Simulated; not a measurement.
# How long does r²SCAN take for BaTe2?

The system is a crystal of composition BaTe2. A relaxation of cell and atoms at the r²SCAN+rVV10 level (6 atoms, 4×4×4 k mesh) finished in 75 s, on 2 threads of an AMD EPYC 7R13 (Zen 3). Every run below took under five minutes.

Starting cell: 6 atoms, space group I4/mmm, edges of 6.115, 6.319 and 6.317 Å, angles of 90°, 40.68 Å³ per atom. Relaxation of cell and atoms, computed with an electronic-structure code. Settings: plane waves to 500 eV with PAW; a 4×4×4 k mesh; no spin polarisation. r²SCAN+rVV10 took 75 s on 2 threads of an AMD EPYC 7R13 (Zen 3). Result: relaxed volume 41.98 Å³/atom, no gap.

Starting cell: 12 atoms, space group P1, edges of 12.408, 6.459 and 6.328 Å, angles of 90.6°, 90.3° and 89.5°, 42.26 Å³ per atom. Relaxation of cell and atoms, computed with an electronic-structure code. Settings: plane waves to 420 eV with PAW; a 2×4×4 k mesh; no spin polarisation. PBEsol took 1.9 min on one NVIDIA H100 GPU and 2 threads of an AMD EPYC 7R13 (Zen 3). Result: relaxed volume 40.19 Å³/atom, no gap.

The r²SCAN+rVV10 run was launched with `dft run input.yaml --threads 2 --pin off --max-ram 20275MiB --backend cpu --events-out ev --progress --plain --runs-dir out`.

Each time is the wall time of a single run on a host shared with other jobs, which makes it rough. Other jobs may have used the GPU too. The times of the program are those of a development build of December 2026. The results hold for the settings shown, and need not be converged.
